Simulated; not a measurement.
# Timings for CH2ClO: PBE, CCSD(T) and more

CH2ClO (SMILES C=O.[Cl-]) has 5 atoms, and is taken here with a charge of −1 and with spin multiplicity 1. A run at the CCSD(T)/def2-TZVPPD level (162 basis functions) needed 10 s, on 2 threads of an Intel Xeon Platinum 8259CL (Cascade Lake).

Neighbour distances: C–O 1.21 Å, C–H 1.10 Å. No bond of normal length joins Cl and CH2O, which come within 2.73 Å. Single points, computed with an electronic-structure code. Hardware for each run: 2 threads of an Intel Xeon Platinum 8259CL (Cascade Lake).

| Method | Basis | Energy (hartree) | Correlation energy (hartree) | HOMO–LUMO gap (eV) | Wall time | Notes |
| --- | --- | --- | --- | --- | --- | --- |
| PBE-D4 | def2-TZVPPD (162 functions) | −574.53825 | – | – | 1.2 s |  |
| revPBE-D4 | def2-TZVPPD (162 functions) | −574.74621 | – | – | 1.4 s |  |
| B97M-V | def2-TZVPPD (162 functions) | −574.70932 | – | – | 5.0 s |  |
| r²SCAN-D4 | def2-TZVPPD (162 functions) | −574.75957 | – | – | 2.2 s |  |
| HF | STO-3G (21 functions) | −566.84437 | – | – | 0.10 s |  |
| B3LYP-D4 | def2-TZVPPD (162 functions) | −574.88037 | – | – | 2.1 s |  |
| PBE0-D4 | def2-TZVPPD (162 functions) | −574.57074 | – | 5.26 | 2.0 s |  |
| ωB97M-V | def2-TZVPPD (162 functions) | −574.78780 | – | – | 4.7 s |  |
| B2PLYP | def2-TZVPPD (162 functions) | −574.64149 | – | – | 3.4 s | 7 frozen orbitals |
| MP2 | def2-QZVPPD (274 functions) | −574.16487 | −0.65283 | – | 8.0 s | 7 frozen orbitals |
| CCSD(T) | def2-TZVPPD (162 functions) | −574.15081 | −0.65560 | – | 10 s | 7 frozen orbitals |

At the same numerical settings on the same kind of machine, ωB97M-V/def2-TZVPPD took about 3.8 times as long as PBE-D4/def2-TZVPPD, B2PLYP/def2-TZVPPD about 2.7 times and CCSD(T)/def2-TZVPPD about 8.0 times. No ratio to PBE-D4/def2-TZVPPD is drawn for MP2/def2-QZVPPD, since the runs differ in settings.

The CCSD(T)/def2-TZVPPD run was launched with `dft run in.yaml --threads 2 --pin off --events-out ev --progress --plain --max-ram 5222MiB`.

Times are wall-clock times, each measured once on a host shared with other jobs, which makes it rough. The times of the program are those of a development build of December 2026. Unless noted, its times include a search for a lower state from other starts. Results belong to these settings; their convergence is not shown here.
